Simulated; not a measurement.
# The cost of calculations on Si4O5

Si4O5 has 9 atoms, and is taken here with a charge of −1 and with spin multiplicity 2. A run at the PBE0-D4/def2-TZVPD level (372 basis functions) finished in 69 s, on 4 threads of an Arm Neoverse V1, building on an earlier run. Every run below took under five minutes.

Neighbour distances: Si–Si 2.34 Å, Si–O 1.56 to 1.71 Å. Single points, computed with an electronic-structure code. Settings: def2-TZVPD (372 functions); unrestricted; no search from other starts; started from an earlier run. Each one ran with 4 threads of an Arm Neoverse V1.
- PBE-D4 (also forces): 20 s; energy −1533.68359 hartree
- r²SCAN-D4: 40 s; energy −1534.34588 hartree
- PBE0-D4: 69 s; energy −1533.73866 hartree

No ratio to PBE-D4 is drawn for r²SCAN-D4 or PBE0-D4, since the runs differ in settings.

The PBE0-D4 run was launched with `dft run in.yaml --threads 4 --pin off --events-out ev --progress --plain --max-ram 6963MiB`.

Times are wall-clock times, each measured once on a shared host, where other jobs can slow it. The times of the program are those of a development build of December 2026. The results hold for the settings shown, and need not be converged.
